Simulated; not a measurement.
# Timings for C4H12BF4N: PBE, PBE0 and more

C4H12BF4N has 22 atoms, and is taken here with a charge of −1 and with spin multiplicity 2. A run at the PBE0-D4/def2-TZVP level (382 basis functions) took 39 s, on 4 threads of an Arm Neoverse V2. Every run below took under a minute.

Neighbour distances: B–F 1.38 to 1.43 Å, C–N 1.50 to 1.51 Å, C–H 1.10 to 1.11 Å. No bond of normal length joins C4H12N and BF4, which come within 2.04 Å. Single points, run with an electronic-structure code. Settings: def2-TZVP (382 functions); unrestricted; no search from other starts. Hardware for each run: 4 threads of an Arm Neoverse V2.

| Method | Energy (hartree) | Wall time | Notes |
| --- | --- | --- | --- |
| LDA | −634.31053 | 7.5 s | started from an earlier run |
| PBE-D4 | −638.36505 | 15 s | started from an earlier run |
| PBE0-D4 | −638.39489 | 39 s |  |

No ratio to PBE-D4 is drawn for PBE0-D4, since the runs differ in settings. The highest filled level lies above zero in at least one run, where the extra charge is then held only by the finite basis.

The PBE0-D4 run was launched with `dft run in.yaml --threads 4 --pin off --events-out ev --progress --plain --max-ram 6963MiB`.

Times are wall-clock times, each measured once on a shared host, where other jobs can slow it. The times of the program are those of a development build of December 2026. The results hold for the settings shown, and need not be converged.
